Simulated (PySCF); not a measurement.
# The cost of calculations on YF2

YF2 has 3 atoms, and is taken here with a charge of +1 and with spin multiplicity 1. A run at the TPSS level (59 basis functions) took 2.4 s in PySCF, on 2 threads of an Arm Neoverse N1, building on an earlier run.

Neighbour distances: Y–F 1.91 Å. Single points with forces, computed with PySCF 2.14.0. Settings: Y def2-SVP with ECP28, F def2-SVP (59 functions); density fitting; started from an earlier run. Hardware for each run: 2 threads of an Arm Neoverse N1.
- revPBE: 1.9 s; energy −237.71781 hartree, HOMO–LUMO gap 5.47 eV
- TPSS: 2.4 s; energy −237.76302 hartree, HOMO–LUMO gap 5.80 eV

No cost ratio is given, because of a start from an earlier run.

The TPSS run was launched with `OMP_NUM_THREADS=2 python run.py`.

Times are wall-clock times, each measured once on a shared host, where other jobs can slow it. The results hold for the settings shown, and need not be converged.
